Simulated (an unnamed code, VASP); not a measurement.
# Si31S: results and run times by method

The system is a supercell of composition Si31S with a charge of +1 per cell.

Cell: 32 atoms, edges of 9.474 Å, angles of 109.5°, 20.46 Å³ per atom. Single points with forces, run with the unnamed code. Settings: a 1×1×1 shifted k mesh; spin-polarised; total moment held. Each one ran with one NVIDIA H100 GPU and 2 threads of an AMD EPYC 7R13 (Zen 3).
- LDA (plane waves to 420 eV with PAW (an earlier set)): 2.8 s; gap 0.11 eV, largest force 0.026 eV/Å, net moment 1.00 μB
- PBE (plane waves to 550 eV with PAW (an earlier set)): 3.2 s; gap 0.19 eV, largest force 0.040 eV/Å, net moment 1.00 μB
- r²SCAN (plane waves to 500 eV with PAW (an earlier set)): 3.2 s; gap 0.33 eV, largest force 0.073 eV/Å, net moment 1.00 μB

No ratio to PBE is drawn for r²SCAN, since the runs differ in settings.

Another structure of this composition: 32 atoms, edges of 9.411 Å, angles of 109.5°, 20.05 Å³ per atom. Single point with forces, stress, populations and fields on a grid, run with VASP 6.6.1. Settings: plane waves to 520 eV with PAW (S, Si); a 1×1×1 shifted k mesh; spin-polarised; total moment held; HSE06 (PRECFOCK = Fast). Result: largest force 0.023 eV/Å, net moment 1.00 μB.

Another structure of this composition, at the start: 32 atoms, edges of 9.429 Å, angles of 109.5°, 20.16 Å³ per atom. Relaxation of the atoms, computed with the unnamed code. Further output: populations and fields on a grid. Settings: plane waves to 500 eV with PAW; a 2×2×2 shifted k mesh; spin-polarised. r²SCAN took 7.1 min on 8 threads of an AMD EPYC (Zen 3). Result: gap 0.11 eV, net moment 1.00 μB.

Each step of the HSE06 run was launched with `mpirun -np 1 vasp_std > vasp.out`.

Each time is the wall time of a single run on a shared host, where other jobs can slow it. Other jobs may have used the GPU too. The unnamed code was a development build of December 2026, and later builds may differ in speed. With spin, its times can include a search for a lower state. Gaps lie between the cell's highest filled and lowest empty level on the k mesh. The 1×1×1 mesh is coarse, and a denser one would cost more. Some runs may not have reached the lowest state. Results belong to these settings; their convergence is not shown here.
